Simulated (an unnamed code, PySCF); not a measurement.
# The cost of calculations on C7H7OP

C7H7OP (SMILES Cc1cpccc1C=O) has 16 atoms, and is taken here as neutral and with spin multiplicity 1. An NMR calculation at the PBE0/pcSseg-1 level (195 basis functions) needed 30 s in PySCF, on 1 thread of an Intel Xeon 6975P-C (Granite Rapids).

Neighbour distances: C–P 1.74 Å, C–O 1.21 Å, C–C 1.37 to 1.50 Å, C–H 1.08 to 1.10 Å. NMR calculations, run with PySCF 2.14.0 (with in-house routines). Settings: pcSseg-1 (195 functions); density fitting. Each one ran with 1 thread of an Intel Xeon 6975P-C (Granite Rapids).
- B97-D: 31 s; mean C shielding 48.8 ppm, mean H shielding 25.21 ppm, HOMO–LUMO gap 2.70 eV
- PBE0 (also field gradients, a triplet excitation and fields on a grid): 30 s; mean C shielding 47.8 ppm, mean H shielding 24.96 ppm, HOMO–LUMO gap 4.87 eV

No ratio is drawn from the two times, since the runs differ in settings.

Another geometry was used too. Neighbour distances: C–P 1.73 to 1.74 Å, C–O 1.21 Å, C–C 1.37 to 1.49 Å, C–H 1.08 to 1.11 Å. Single point, run with the unnamed code. Settings: def2-SVP (165 functions); no search from other starts. r²SCAN-D4 result: energy −686.93954 hartree.

The r²SCAN-D4/def2-SVP run was launched with `dft run input.yaml --threads 2 --pin off --max-ram 5220MiB --events-out events.jsonl --progress --plain --runs-dir runs`.

Each time is the wall time of a single run on a shared host, where other jobs can slow it. The unnamed code was a development build of December 2026. The results hold for the settings shown, and need not be converged.
